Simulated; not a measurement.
# What PBEsol and r²SCAN cost for Zn30B2S32

The system is a supercell of composition Zn30B2S32. A run at the r²SCAN level (64 atoms, 1×1×1 shifted k mesh) needed 6.2 s, on one NVIDIA H100 GPU and 4 threads of an AMD EPYC 7R13 (Zen 3). Every run below took under a minute.

Cell: 64 atoms, edges of 10.713 Å, angles of 90°, 19.21 Å³ per atom. Single point with forces, populations and analysis of states, computed with an electronic-structure code. Settings: plane waves to 500 eV with PAW; a 1×1×1 shifted k mesh; no spin polarisation; symmetry off. r²SCAN took 6.2 s on one NVIDIA H100 GPU and 4 threads of an AMD EPYC 7R13 (Zen 3). Result: gap 0.26 eV, largest force 0.075 eV/Å.

Starting cell: 64 atoms, edges of 10.713 Å, angles of 90°, 19.21 Å³ per atom. Its atoms' positions may differ from those above. Relaxation of the atoms, computed with an electronic-structure code. Further output: populations. Settings: plane waves to 420 eV with PAW; a 1×1×1 shifted k mesh; no spin polarisation; symmetry off. PBEsol took 30 s on one NVIDIA H100 GPU and 4 threads of an AMD EPYC 7R13 (Zen 3). Result: gap 1.44 eV.

The r²SCAN run was launched with `dft run in.yaml --threads 4 --pin off --max-ram 42750MiB --runs-dir r --events-out ev --progress --plain --backend cuda --devices 0, --max-vram 37GiB`.

Each time is the wall time of a single run on a host shared with other jobs, which makes it rough. Other jobs may have used the GPU too. The program was a development build of December 2026, and later builds may differ in speed. Gaps lie between the cell's highest filled and lowest empty level on the k mesh. The results hold for the settings shown, and need not be converged.
